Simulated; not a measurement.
# How long does r²SCAN take for HfSO?

The system is a crystal of composition HfSO. A relaxation of cell and atoms at the r²SCAN+rVV10 level (12 atoms, 4×4×4 k mesh) finished in 59 s, on 4 threads of an Arm Neoverse V1. Every run below took under five minutes.

Starting cell: 12 atoms, space group P2_13, edges of 5.646 Å, angles of 90°, 15.00 Å³ per atom. Relaxation of cell and atoms, computed with an electronic-structure code. Further output: fields on a grid. Settings: plane waves to 500 eV with PAW; a 4×4×4 k mesh; no spin polarisation. r²SCAN+rVV10 took 59 s on 4 threads of an Arm Neoverse V1. Result: relaxed volume 15.14 Å³/atom, gap 3.39 eV.

Starting cell: 12 atoms, space group P2_13, edges of 5.660 Å, angles of 90°, 15.11 Å³ per atom. Relaxation of cell and atoms, run with an electronic-structure code. Settings: plane waves to 420 eV with PAW; a 4×4×4 k mesh; no spin polarisation. PBE took 97 s on 1 thread of an Arm Neoverse V1. Result: relaxed volume 15.55 Å³/atom, gap 3.02 eV.

The r²SCAN+rVV10 run was launched with `dft run input.yaml --threads 4 --pin off --max-ram 4608MiB --backend cpu --events-out ev --progress --plain --runs-dir out`.

Each time is the wall time of a single run on a shared host, where other jobs can slow it. The program was a development build of December 2026, and later builds may differ in speed. Gaps are read on the k mesh, which can miss the band edges. Results belong to these settings; their convergence is not shown here.
